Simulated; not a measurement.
# CHGeNSb: results and run times by method

CHGeNSb has 5 atoms, and is taken here as neutral and with spin multiplicity 2. A run at the r²SCAN-D4/def2-SVP level (91 basis functions) needed 2.0 s, on 2 threads of an Intel Xeon 6975P-C (Granite Rapids). Every run below took under ten seconds.

Neighbour distances include: Ge–Sb 2.53 Å, Sb–N 2.60 Å, Ge–N 1.81 Å, C–N 1.20 Å. Single points, computed with an electronic-structure code. Settings: unrestricted. Each one ran with 2 threads of an Intel Xeon 6975P-C (Granite Rapids).

| Method | Basis | Energy (hartree) | Wall time | Notes |
| --- | --- | --- | --- | --- |
| r²SCAN-D4 | def2-SVP (91 functions) | −2410.34544 | 2.0 s | no search from other starts; core potential |
| HF | STO-3G (56 functions) | −8394.73798 | 5.1 s |  |

No ratio is drawn from the two times, since the runs differ in settings. ⟨S²⟩ of the unrestricted determinant reaches 2.20, against 0.75 for a pure spin state.

The r²SCAN-D4/def2-SVP run was launched with `dft run input.yaml --threads 2 --pin off --max-ram 4350MiB --events-out events.jsonl --progress --plain --runs-dir runs`.

Times are wall-clock times, each measured once on a shared host, where other jobs can slow it. The times of the program are those of a development build of December 2026. Unless noted, its times include a search for a lower state from other starts. Results belong to these settings; their convergence is not shown here.
